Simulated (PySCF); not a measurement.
How long does B3LYP take for C3H9GeN?

C3H9GeN (SMILES C=C[CH2][GeH2][NH2]) has 14 atoms, and is taken here as neutral and with spin multiplicity 1. An NMR calculation at the B3LYP/pcSseg-1 level (154 basis functions) took 17 s in PySCF, on 1 thread of an Arm Neoverse V2.

Neighbour distances include: Ge–N 1.84 Å, Ge–C 1.97 Å, C–C 1.34 to 1.49 Å, Ge–H 1.54 to 1.55 Å. NMR calculations, run with PySCF 2.14.0 (with in-house routines). Settings: pcSseg-1 (154 functions); density fitting.

Method  Mean C shielding (ppm)  Mean H shielding (ppm)  HOMO–LUMO gap (eV)  Wall time  Hardware
B97-D   86.2                    28.14                   4.92                22 s       1 thread, Arm Neoverse V2
PBE     84.0                    27.90                   4.81                22 s       1 thread, Arm Neoverse V2
B3LYP   82.4                    28.18                   6.59                17 s       1 thread, Arm Neoverse V2
PBE0    88.2                    28.04                   7.04                18 s       1 thread, Arm Neoverse V1

At the same numerical settings on the same kind of machine, B3LYP took about 0.75 times as long as PBE. A ratio under one can come from fewer iterations or a quieter host. No ratio to PBE is drawn for PBE0, since the runs differ in hardware.

Times are wall-clock times, each measured once on a host shared with other jobs, which makes it rough. Results belong to these settings; their convergence is not shown here.
